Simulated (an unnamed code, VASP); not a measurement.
# The cost of calculations on Cd6Zn6Te6Se6

The system is an interface cell of composition Cd6Zn6Te6Se6. A run at the HSE06 level (24 atoms, 4×4×1 k mesh) finished in 46 s in the unnamed code, on one NVIDIA GB300 GPU and 32 threads of an Arm Neoverse V2.

Cell: 24 atoms, edges of 4.299, 4.299 and 36.387 Å, angles of 90°. Single points with forces, populations and analysis of states, computed with the unnamed code. Settings: a 4×4×1 k mesh; no spin polarisation. Each run used one NVIDIA GB300 GPU and 32 threads of an Arm Neoverse V2.

| Method | Basis | Gap (eV) | Largest force (eV/Å) | Wall time |
| --- | --- | --- | --- | --- |
| r²SCAN | PAW, 500 eV | 0.93 | 0.042 | 5.3 s |
| HSE06 | PAW, 420 eV | 1.33 | 0.040 | 46 s |

No ratio is drawn from the two times, since the runs differ in settings.

The cell is the same as above. Single point with forces, stress and fields on a grid, computed with VASP 6.6.1. Settings: plane waves to 400 eV with PAW (Cd, Se, Te, Zn); a 6×6×1 k mesh; no spin polarisation. PBEsol result: gap 0.44 eV, largest force 0.019 eV/Å.

The HSE06 run was launched with `dft run in.yaml --threads 32 --pin off --max-ram 171000MiB --runs-dir r --events-out ev --progress --plain --backend cuda --devices 0,`.

Times are wall-clock times, each measured once on a shared host, where other jobs can slow it. Other jobs may have used the GPU too. The times of the unnamed code are those of a development build of December 2026. Gaps lie between the cell's highest filled and lowest empty level on the k mesh. The results hold for the settings shown, and need not be converged.
